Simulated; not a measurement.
# C3H11OPSi at 4 levels of theory: results, times and hardware

C3H11OPSi (SMILES CCO[SiH](C)P) has 17 atoms, and is taken here as neutral and with spin multiplicity 1. A run at the CCSD(T)/def2-SVP level (147 basis functions) took 21 s, on 4 threads of an Arm Neoverse V2. Every run below took under a minute.

Neighbour distances include: Si–P 2.29 Å, Si–O 1.69 Å, Si–C 1.87 Å, C–O 1.42 Å. Single points, run with an electronic-structure code. Each one ran with 4 threads of an Arm Neoverse V2.

| Method | Basis | Energy (hartree) | Correlation energy (hartree) | HOMO–LUMO gap (eV) | Dipole (D) | Wall time | Notes |
| --- | --- | --- | --- | --- | --- | --- | --- |
| PBE0 | def2-SVPD (219 functions) | −826.24984 | – | 7.50 | 0.71 | 5.7 s | also forces |
| MP2 | def2-TZVPP (362 functions) | −825.74244 | −1.04979 | – | – | 7.5 s | 14 frozen orbitals |
| CCSD(T) | def2-SVP (147 functions) | −825.19359 | −0.94852 | – | – | 21 s | 14 frozen orbitals |

No ratio to PBE0/def2-SVPD is drawn for MP2/def2-TZVPP or CCSD(T)/def2-SVP, since the runs differ in settings.

Another geometry was used too. Neighbour distances include: Si–P 2.26 Å, Si–O 1.62 Å, Si–C 1.90 Å, C–O 1.40 Å. Single point, run with an electronic-structure code. Settings: def2-SVP (147 functions); no search from other starts. r²SCAN-D4 took 1.6 s on 4 threads of an Arm Neoverse V2. Result: energy −826.54179 hartree.

The CCSD(T)/def2-SVP run was launched with `dft run input.yaml --threads 4 --pin off --max-ram 7830MiB --events-out events.jsonl --progress --plain --runs-dir runs`.

Each time is the wall time of a single run on a host shared with other jobs, which makes it rough. The program was a development build of December 2026, and later builds may differ in speed. Unless noted, its times include a search for a lower state from other starts. Results belong to these settings; their convergence is not shown here.
